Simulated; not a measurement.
# C4H4F3N3 at 3 levels of theory: results, times and hardware

C4H4F3N3 (SMILES Nc1cn[nH]c1C(F)(F)F) has 14 atoms, and is taken here as neutral and with spin multiplicity 1. A run at the CCSD(T)/def2-SVP level (160 basis functions) took 4.0 min, on 2 threads of an Intel Xeon at 2.5 GHz (Skylake/Cascade Lake). Every run below took under five minutes.

Neighbour distances include: C–F 1.35 Å, N–N 1.32 Å, C–N 1.33 to 1.38 Å, C–C 1.39 to 1.48 Å. Single points, computed with an electronic-structure code. Hardware for each run: 2 threads of an Intel Xeon at 2.5 GHz (Skylake/Cascade Lake).
- MP2 (def2-TZVPP, 366 functions; 10 frozen orbitals): 61 s; energy −617.67549 hartree, correlation energy −1.98587 hartree
- CCSD(T) (def2-SVP, 160 functions; 10 frozen orbitals): 4.0 min; energy −616.60403 hartree, correlation energy −1.64790 hartree

No ratio is drawn from the two times, since the runs differ in settings.

Another geometry was used too. Neighbour distances include: C–F 1.35 Å, N–N 1.32 Å, C–N 1.32 to 1.37 Å, C–C 1.39 to 1.48 Å. Single point, computed with an electronic-structure code. Settings: def2-SVP (160 functions); no search from other starts. r²SCAN-D4 took 7.2 s on 2 threads of an Intel Xeon at 2.5 GHz (Skylake/Cascade Lake). Result: energy −617.84860 hartree, HOMO–LUMO gap 4.45 eV.

The CCSD(T)/def2-SVP run was launched with `dft run input.yaml --threads 2 --pin off --max-ram 5220MiB --events-out events.jsonl --progress --plain --runs-dir runs`.

Times are wall-clock times, each measured once on a shared host, where other jobs can slow it. The times of the program are those of a development build of December 2026. Unless noted, its times include a search for a lower state from other starts. The results hold for the settings shown, and need not be converged.
